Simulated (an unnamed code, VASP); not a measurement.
# Si22: results and run times by method

The system is a slab of composition Si22. A relaxation of the atoms at the r²SCAN level (22 atoms, 7×3×1 k mesh) took 11 min in the unnamed code, on 2 threads of an Intel Xeon Platinum 8488C (Sapphire Rapids).

Starting cell: 22 atoms, edges of 3.832, 9.180 and 26.649 Å, angles of 90°. Relaxation of the atoms, run with the unnamed code. Further output: fields on a grid. Settings: plane waves to 500 eV with PAW; a 7×3×1 k mesh; no spin polarisation. r²SCAN took 11 min on 2 threads of an Intel Xeon Platinum 8488C (Sapphire Rapids). Result: no gap.

Another structure of this composition: 22 atoms, edges of 5.735, 5.735 and 29.706 Å, angles of 90°, 90° and 109.5°. Single point with forces and stress, run with VASP 6.6.1. Settings: plane waves to 400 eV with PAW (Si); a 5×5×1 k mesh; no spin polarisation; PBE. Result: no gap, largest force 0.913 eV/Å.

The forces show that the atoms are well away from equilibrium.

The r²SCAN run was launched with `dft run input.yaml --threads 2 --pin off --max-ram 5120MiB --backend cpu --events-out ev --progress --plain --runs-dir out`.

Times are wall-clock times, each measured once on a host shared with other jobs, which makes it rough. The unnamed code was a development build of December 2026, and later builds may differ in speed. Results belong to these settings; their convergence is not shown here.
